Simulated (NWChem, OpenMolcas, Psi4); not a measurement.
# What CCSD cost for CH2BFN

CH2BFN (SMILES N#C[BH2-]F) has 6 atoms, and is taken here with a charge of −1 and with spin multiplicity 1. A run at the CCSD/6-311+G** level (100 basis functions) took 37 s in Psi4, on 1 thread of an Intel Xeon 6975P-C (Granite Rapids).

Neighbour distances: B–F 1.45 Å, C–N 1.16 Å, B–C 1.57 Å, B–H 1.22 Å. Single points, computed with Psi4 1.11. Settings: 6-311+G** (100 functions).

| Method | Energy (hartree) | Correlation energy (hartree) | HOMO–LUMO gap (eV) | Wall time | Hardware | Notes |
| --- | --- | --- | --- | --- | --- | --- |
| HF | −217.75444 | – | 11.08 | 2.5 s | 1 thread, Intel Xeon 6975P-C (Granite Rapids) |  |
| ωB97M-V | −218.85832 | – | 9.36 | 66 s | 1 thread, AMD EPYC 9R45 (Zen 5) |  |
| B2PLYP | −218.74375 | – | – | 9.3 s | 1 thread, AMD EPYC 9R45 (Zen 5) | 4 frozen orbitals; density fitting for correlation |
| MP2 | −218.36994 | −0.61551 | – | 4.8 s | 1 thread, Intel Xeon 6975P-C (Granite Rapids) | 4 frozen orbitals |
| CCSD | −218.38564 | −0.63120 | – | 37 s | 1 thread, Intel Xeon 6975P-C (Granite Rapids) | 4 frozen orbitals |

No ratio to HF is drawn for the higher levels, since the runs differ in hardware or settings. MP2 gives 98 % of the correlation energy of CCSD.

The geometry is the same as above. Single points, computed with OpenMolcas 26.06. Each run used 1 thread of an Arm Neoverse V1.

| Method | Basis | Energy (hartree) | Correlation energy (hartree) | HOMO–LUMO gap (eV) | Notes |
| --- | --- | --- | --- | --- | --- |
| TPSS | 6-31G** (66 functions) | −218.86614 | – | 6.34 | also forces |
| HF | def2-SVP (66 functions) | −217.51587 | – | 15.92 | also forces |
| PBE0 | def2-SVP (66 functions) | −218.43532 | – | 8.45 | also forces |
| B2PLYP | 6-31G* (60 functions) | −218.63260 | – | – | 4 frozen orbitals |
| CISD | ANO-XS-VDZP (66 functions) | −218.32326 | −0.50632 | – | 4 frozen orbitals; DKH2 |

The geometry is the same as above. Single points, computed with NWChem 7.3.0.

| Method | Basis | Energy (hartree) | HOMO–LUMO gap (eV) | Hardware | Notes |
| --- | --- | --- | --- | --- | --- |
| TPSS | 6-31G** (66 functions) | −218.86614 | 6.34 | 1 thread, Intel Xeon Platinum 8259CL (Cascade Lake) | also forces |
| ωB97X | 6-311+G** (100 functions) | −218.86892 | 10.39 | 1 thread, AMD EPYC 9R45 (Zen 5) | also forces |
| B2PLYP | 6-31G* (60 functions) | −218.63260 | – | 1 thread, AMD EPYC 9R45 (Zen 5) | 4 frozen orbitals |

No ratio to TPSS/6-31G** is drawn for ωB97X/6-311+G** or B2PLYP/6-31G*, since the runs differ in hardware and settings.

The CCSD/6-311+G** run was launched with `python run.py`.

Times are wall-clock times, each measured once on a host shared with other jobs, which makes it rough. The results hold for the settings shown, and need not be converged.
